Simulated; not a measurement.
Timings for Pd3Au2: PBE, RPA@PBE and more

Pd3Au2 has 5 atoms, and is taken here with a charge of +1 and with spin multiplicity 2. A run at the RPA@PBE/def2-TZVP level (200 basis functions) needed 28 s, on 4 threads of an Arm Neoverse V1, building on an earlier run. Every run below took under five minutes.

Neighbour distances: Pd–Au 2.66 to 2.67 Å, Pd–Pd 2.69 to 2.71 Å. Single points, run with an electronic-structure code. Settings: def2-TZVP (200 functions); unrestricted; no search from other starts; core potential; started from an earlier run. Hardware for each run: 4 threads of an Arm Neoverse V1.

Method      Energy (hartree)  Correlation energy (hartree)  Wall time  Notes
BLYP-D4     −654.97674        –                             33 s
PBE-D4      −655.22690        –                             18 s       also forces
r²SCAN-D4   −655.31398        –                             71 s
PBE0-D4     −655.00360        –                             57 s
r²SCANh-D4  −655.19235        –                             1.9 min
PBE-QIDH    −654.23957        –                             50 s       no frozen orbitals
MP2         −652.86391        −2.26466                      22 s       no frozen orbitals
RPA@PBE     −653.42740        −3.09985                      28 s       no frozen orbitals

No ratio to PBE-D4 is drawn for the higher levels, since the runs differ in settings. ⟨S²⟩ of the unrestricted determinant reaches 1.77, against 0.75 for a pure spin state.

The RPA@PBE run was launched with:
    dft run in.yaml --threads 4 --pin off --events-out ev --progress --plain --max-ram 4787MiB

Times are wall-clock times, each measured once on a host shared with other jobs, which makes it rough. The program was a development build of December 2026, and later builds may differ in speed. Results belong to these settings; their convergence is not shown here.
